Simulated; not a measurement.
The cost of calculations on SiN2H2ClF

SiN2H2ClF (SMILES F.N#[N+][SiH-]Cl) has 7 atoms, and is taken here as neutral and with spin multiplicity 1. A run at the r²SCAN-D4/def2-SVP level (88 basis functions) finished in 4.8 s, on 1 thread of an Intel Xeon at 2.5 GHz (Skylake/Cascade Lake). Every run below took under ten seconds.

Neighbour distances include: Si–Cl 2.05 Å, Si–N 1.72 Å, N–N 1.14 Å, Si–H 1.45 Å. No bond of normal length joins SiN2HCl and HF, which come within 2.07 Å. Single points, run with an electronic-structure code. Hardware for each run: 1 thread of an Intel Xeon at 2.5 GHz (Skylake/Cascade Lake).

Method     Basis                    Energy (hartree)  HOMO–LUMO gap (eV)  Wall time  Notes
r²SCAN-D4  def2-SVP (88 functions)  −959.67138        1.95                4.8 s      no search from other starts
HF         STO-3G (35 functions)    −946.79735        –                   0.96 s

No ratio is drawn from the two times, since the runs differ in settings.

The r²SCAN-D4/def2-SVP run was launched with:
    dft run input.yaml --threads 1 --pin off --max-ram 2610MiB --events-out events.jsonl --progress --plain --runs-dir runs

Each time is the wall time of a single run on a shared host, where other jobs can slow it. The times of the program are those of a development build of December 2026. Unless noted, its times include a search for a lower state from other starts. The results hold for the settings shown, and need not be converged.
